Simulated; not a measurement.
C2H3INNa at 12 levels of theory: results, times and hardware

C2H3INNa has 8 atoms, and is taken here as neutral and with spin multiplicity 1. A run at the CCSD(T)/def2-SVP level (98 basis functions) finished in 52 s, on 1 thread of an Intel Xeon at 2.5 GHz (Skylake/Cascade Lake). Every run below took under a minute.

Neighbour distances: Na–I 2.84 Å, Na–C 2.48 Å, C–N 1.16 to 1.39 Å, C–H 1.09 Å. Single points, computed with an electronic-structure code. Settings: def2-SVP (98 functions); core potential. Hardware for each run: 1 thread of an Intel Xeon at 2.5 GHz (Skylake/Cascade Lake).

Method             Energy (hartree)  Correlation energy (hartree)  Wall time  Notes
PBE-D3(BJ)         −592.34837        –                             5.4 s
SVWN5              −590.21299        –                             4.8 s
B97M-V             −592.57519        –                             34 s
r²SCAN-D3(BJ)-ATM  −592.65240        –                             11 s
HF                 −590.34530        –                             4.5 s
B3LYP              −592.75564        –                             9.6 s
PBE0-D3(BJ)        −592.40293        –                             13 s
ωB97M-V            −592.55991        –                             47 s
B2PLYP             −592.10788        –                             14 s       8 frozen orbitals
MP2                −590.88680        −0.54150                      8.1 s      8 frozen orbitals
RPA@PBE            −591.16792        −0.85648                      13 s       8 frozen orbitals
CCSD(T)            −590.93638        −0.59108                      52 s       8 frozen orbitals

On like hardware and at like settings, r²SCAN-D3(BJ)-ATM took about 1.9 times as long as PBE-D3(BJ), B3LYP about 1.8 times and B2PLYP about 2.5 times. No ratio to PBE-D3(BJ) is drawn for the other higher levels, because of different settings or possibly different loads on the hosts. MP2 gives 92 % of the correlation energy of CCSD(T). A busy host probably lengthened several of these runs.

The CCSD(T) run was launched with:
    dft run run.yaml --threads 1 --pin off --max-ram 2610MiB --events-out events.jsonl --progress --plain --runs-dir runs

Times are wall-clock times, each measured once on a host shared with other jobs, which makes it rough. The times of the program are those of a development build of December 2026. Unless noted, its times include a search for a lower state from other starts. Results belong to these settings; their convergence is not shown here.
